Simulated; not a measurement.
# The cost of calculations on C6H6BOP

C6H6BOP (SMILES Bc1cpccc1C=O) has 15 atoms, and is taken here as neutral and with spin multiplicity 1. A run at the r²SCAN-D4/def2-SVP level (160 basis functions) took 3.9 s, on 2 threads of an Arm Neoverse V2. Every run below took under ten seconds.

Neighbour distances include: C–P 1.74 Å, C–O 1.20 Å, C–C 1.37 to 1.45 Å, B–C 1.57 Å. Single points, computed with an electronic-structure code. Each run used 2 threads of an Arm Neoverse V2.

| Method | Basis | Energy (hartree) | HOMO–LUMO gap (eV) | Wall time | Notes |
| --- | --- | --- | --- | --- | --- |
| r²SCAN-D4 | def2-SVP (160 functions) | −673.06041 | 3.42 | 3.9 s | no search from other starts |
| HF | STO-3G (55 functions) | −662.96959 | – | 0.36 s |  |

No cost ratio is given, since the runs differ in settings.

The r²SCAN-D4/def2-SVP run was launched with `dft run input.yaml --threads 2 --pin off --max-ram 5220MiB --events-out events.jsonl --progress --plain --runs-dir runs`.

Times are wall-clock times, each measured once on a host shared with other jobs, which makes it rough. The program was a development build of December 2026, and later builds may differ in speed. Unless noted, its times include a search for a lower state from other starts. The results hold for the settings shown, and need not be converged.
